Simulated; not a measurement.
GaSiH2O: results and run times by method

GaSiH2O (SMILES [O-][Ga+][SiH2-]) has 5 atoms, and is taken here with a charge of −1 and with spin multiplicity 1. A run at the CCSD(T)/def2-SVPD level (101 basis functions) finished in 21 s, on 1 thread of an Intel Xeon at 2.5 GHz (Skylake/Cascade Lake). Every run below took under a minute.

Neighbour distances: Ga–Si 2.42 Å, Ga–O 1.70 Å, Si–H 1.54 Å. Single points, computed with an electronic-structure code. Each one ran with 1 thread of an Intel Xeon at 2.5 GHz (Skylake/Cascade Lake).

Method   Basis                        Energy (hartree)  Correlation energy (hartree)  HOMO–LUMO gap (eV)  Wall time  Notes
PBE0     def2-TZVPD (155 functions)   −2290.39285       –                             4.68                11 s       also forces
MP2      def2-TZVPPD (176 functions)  −2288.85808       −0.62149                      –                   12 s       15 frozen orbitals
CCSD(T)  def2-SVPD (101 functions)    −2288.37525       −0.57573                      –                   21 s       15 frozen orbitals

No ratio to PBE0/def2-TZVPD is drawn for MP2/def2-TZVPPD or CCSD(T)/def2-SVPD, since the runs differ in settings.

Another geometry was used too. Neighbour distances: Ga–Si 2.38 Å, Ga–O 1.64 Å, Si–H 1.52 Å. Single point, run with an electronic-structure code. Settings: def2-SVPD (101 functions); no search from other starts. r²SCAN-D4 took 4.2 s on 1 thread of an Intel Xeon at 2.5 GHz (Skylake/Cascade Lake). Result: energy −2290.33871 hartree.

The CCSD(T)/def2-SVPD run was launched with:
    dft run input.yaml --threads 1 --pin off --max-ram 2610MiB --events-out events.jsonl --progress --plain --runs-dir runs

Times are wall-clock times, each measured once on a shared host, where other jobs can slow it. The program was a development build of December 2026, and later builds may differ in speed. Unless noted, its times include a search for a lower state from other starts. The results hold for the settings shown, and need not be converged.
